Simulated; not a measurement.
# How long does CCSD(T) take for C2H2N2Si?

C2H2N2Si (SMILES C1=NC=[Si]=N1) has 7 atoms, and is taken here as neutral and with spin multiplicity 1. A run at the CCSD(T)/def2-SVP level (84 basis functions) needed 3.3 s, on 2 threads of an Arm Neoverse V2.

Neighbour distances: Si–N 1.79 Å, Si–C 2.02 Å, C–N 1.27 to 1.45 Å, C–H 1.10 Å. Single points, run with an electronic-structure code. Hardware for each run: 2 threads of an Arm Neoverse V2.
- MP2 (def2-TZVPP, 194 functions; 9 frozen orbitals): 4.2 s; energy −475.51214 hartree, correlation energy −0.78244 hartree
- CCSD(T) (def2-SVP, 84 functions; 9 frozen orbitals): 3.3 s; energy −475.10905 hartree, correlation energy −0.70019 hartree

No ratio is drawn from the two times, since the runs differ in settings.

Another geometry was used too. Neighbour distances: Si–N 1.74 Å, Si–C 1.91 Å, C–N 1.29 to 1.37 Å, C–H 1.08 Å. Single point, computed with an electronic-structure code. Settings: def2-SVP (84 functions); no search from other starts. r²SCAN-D4 took 1.2 s on 2 threads of an Arm Neoverse V2. Result: energy −475.94154 hartree, HOMO–LUMO gap 1.01 eV.

The CCSD(T)/def2-SVP run was launched with `dft run input.yaml --threads 2 --pin off --max-ram 5220MiB --events-out events.jsonl --progress --plain --runs-dir runs`.

Each time is the wall time of a single run on a host shared with other jobs, which makes it rough. The program was a development build of December 2026, and later builds may differ in speed. Unless noted, its times include a search for a lower state from other starts. Results belong to these settings; their convergence is not shown here.
